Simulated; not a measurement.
# Timings for CH4GaO: PBE0, CCSD(T) and more

CH4GaO (SMILES O=[CH][GaH3-]) has 7 atoms, and is taken here with a charge of −1 and with spin multiplicity 1. A run at the CCSD(T)/def2-SVPD level (113 basis functions) needed 9.6 s, on 2 threads of an Intel Xeon at 2.7 GHz. Every run below took under ten seconds.

Neighbour distances: Ga–C 2.06 Å, C–O 1.22 Å, Ga–H 1.61 to 1.62 Å, C–H 1.15 Å. Single points, run with an electronic-structure code. Each one ran with 2 threads of an Intel Xeon at 2.7 GHz.
- PBE0 (def2-TZVPD, 167 functions; also forces): 3.6 s; energy −2040.25268 hartree, HOMO–LUMO gap 5.04 eV
- MP2 (def2-TZVPPD, 199 functions; 11 frozen orbitals): 4.8 s; energy −2038.99589 hartree, correlation energy −0.65946 hartree
- CCSD(T) (def2-SVPD, 113 functions; 11 frozen orbitals): 9.6 s; energy −2038.57502 hartree, correlation energy −0.61672 hartree

No ratio to PBE0/def2-TZVPD is drawn for MP2/def2-TZVPPD or CCSD(T)/def2-SVPD, since the runs differ in settings.

The CCSD(T)/def2-SVPD run was launched with `dft run input.yaml --threads 2 --pin off --max-ram 4350MiB --events-out events.jsonl --progress --plain --runs-dir runs`.

Times are wall-clock times, each measured once on a host shared with other jobs, which makes it rough. The times of the program are those of a development build of December 2026. Unless noted, its times include a search for a lower state from other starts. Results belong to these settings; their convergence is not shown here.
